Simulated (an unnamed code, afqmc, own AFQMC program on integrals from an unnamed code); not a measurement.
GeH3 at 13 levels of theory: results, times and hardware

GeH3 has 4 atoms, and is taken here with a charge of +1 and with spin multiplicity 3, which need not be its ground state. A run at the MP2/def2-QZVPP level (179 basis functions) finished in 23 s in the unnamed code, on 1 thread of an Intel Xeon Platinum 8488C (Sapphire Rapids).

Neighbour distances: Ge–H 1.54 Å. Single points, run with the unnamed code.

Method   Basis                       Energy (hartree)  Correlation energy (hartree)  Wall time  Hardware                                               Notes
BLYP     def2-QZVPP (179 functions)  −2078.40440       –                             9.0 s      1 × NVIDIA H100 + 2 threads, AMD EPYC 7R13 (Zen 3)     unrestricted
PBE      def2-QZVPP (179 functions)  −2078.02640       –                             4.4 s      1 × NVIDIA H100 + 2 threads, AMD EPYC 7R13 (Zen 3)     unrestricted
B97M-V   def2-QZVPP (179 functions)  −2077.94548       –                             18 s       1 × NVIDIA H100 + 2 threads, AMD EPYC 7R13 (Zen 3)     unrestricted
r²SCAN   def2-QZVPP (179 functions)  −2078.33440       –                             12 s       1 × NVIDIA H100 + 2 threads, AMD EPYC 7R13 (Zen 3)     unrestricted
HF       def2-QZVPP (179 functions)  −2076.68595       –                             19 s       1 thread, AMD EPYC 7R13 (Zen 3)                        unrestricted
B3LYP    def2-QZVPP (179 functions)  −2078.39471       –                             9.5 s      1 × NVIDIA H100 + 2 threads, AMD EPYC 7R13 (Zen 3)     unrestricted
PBE0     def2-QZVPP (179 functions)  −2078.07700       –                             16 s       1 × NVIDIA H100 + 2 threads, AMD EPYC 7R13 (Zen 3)     unrestricted
ωB97M-V  def2-QZVPP (179 functions)  −2078.20611       –                             20 s       1 × NVIDIA H100 + 2 threads, AMD EPYC 7R13 (Zen 3)     unrestricted
B2PLYP   def2-QZVPP (179 functions)  −2077.92212       –                             7.5 s      1 × NVIDIA H100 + 2 threads, AMD EPYC 7R13 (Zen 3)     14 frozen orbitals; unrestricted
MP2      def2-QZVPP (179 functions)  −2076.77638       −0.09042                      23 s       1 thread, Intel Xeon Platinum 8488C (Sapphire Rapids)  14 frozen orbitals; unrestricted
CCSD(T)  6-31G (35 functions)        −2076.53367       −0.25201                      4.9 s      1 thread, Arm Neoverse V2                              no frozen orbitals; unrestricted
full CI  cc-pVDZ (42 functions)      −2076.70500       –                             1.9 min    1 thread, Intel Xeon at 2.5 GHz                        14 frozen orbitals; restricted open-shell

No ratio to PBE/def2-QZVPP is drawn for the higher levels, because of different hardware or settings or searches for a lower state.

The geometry is the same as above. Single point, computed with afqmc (an in-house AFQMC program). Settings: cc-pVDZ (42 functions); unrestricted; 6 correlated electrons; integrals made beforehand; AFQMC/CISD (phaseless, with the CISD trial state; statistical error 0.10 millihartree). Result: energy −2076.70465 hartree.

The MP2/def2-QZVPP run was launched with:
    dft run in.yaml --threads 1 --pin off --events-out ev --progress --plain --max-ram 1843MiB

Times are wall-clock times, each measured once on a shared host, where other jobs can slow it. Other jobs may have used the GPU too. The times of the unnamed code are those of a development build of December 2026. Unless noted, its times include a search for a lower state from other starts. Results belong to these settings; their convergence is not shown here.
